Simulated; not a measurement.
# The cost of calculations on B12P12

The system is a slab of composition B12P12. A run at the r²SCAN level (24 atoms, 8×4×1 k mesh) finished in 97 s, on 2 threads of an Arm Neoverse V2.

Cell: 24 atoms, edges of 3.179, 7.625 and 25.948 Å, angles of 90°. Single points with forces and stress, run with an electronic-structure code. Settings: an 8×4×1 k mesh; no spin polarisation. Hardware for each run: 2 threads of an Arm Neoverse V2.

| Method | Basis | Gap (eV) | Largest force (eV/Å) | Wall time |
| --- | --- | --- | --- | --- |
| PBEsol | PAW, 420 eV | none | 3.040 | 44 s |
| r²SCAN | PAW, 500 eV | none | 3.385 | 97 s |

No cost ratio is given, since the runs differ in settings. The forces show that the atoms are well away from equilibrium.

The r²SCAN run was launched with `dft run input.yaml --threads 2 --pin off --max-ram 5120MiB --backend cpu --events-out ev --progress --plain --runs-dir out`.

Times are wall-clock times, each measured once on a host shared with other jobs, which makes it rough. The program was a development build of December 2026, and later builds may differ in speed. Results belong to these settings; their convergence is not shown here.
